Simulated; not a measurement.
# What HF and r²SCAN cost for C4H5F2NO

C4H5F2NO (SMILES CC(F)(C#N)OCF) has 13 atoms, and is taken here as neutral and with spin multiplicity 1. A run at the r²SCAN-D4/def2-SVP level (137 basis functions) finished in 1.8 s, on 4 threads of an Arm Neoverse V1. Every run below took under ten seconds.

Neighbour distances include: C–F 1.37 to 1.40 Å, C–O 1.38 to 1.39 Å, C–N 1.14 Å, C–C 1.47 to 1.52 Å. Single points, run with an electronic-structure code. Each run used 4 threads of an Arm Neoverse V1.

| Method | Basis | Energy (hartree) | Wall time | Notes |
| --- | --- | --- | --- | --- |
| r²SCAN-D4 | def2-SVP (137 functions) | −484.44893 | 1.8 s | no search from other starts |
| HF | STO-3G (45 functions) | −476.16537 | 0.20 s |  |

No ratio is drawn from the two times, since the runs differ in settings.

The r²SCAN-D4/def2-SVP run was launched with `dft run input.yaml --threads 4 --pin off --max-ram 7830MiB --events-out events.jsonl --progress --plain --runs-dir runs`.

Times are wall-clock times, each measured once on a shared host, where other jobs can slow it. The times of the program are those of a development build of December 2026. Unless noted, its times include a search for a lower state from other starts. The results hold for the settings shown, and need not be converged.
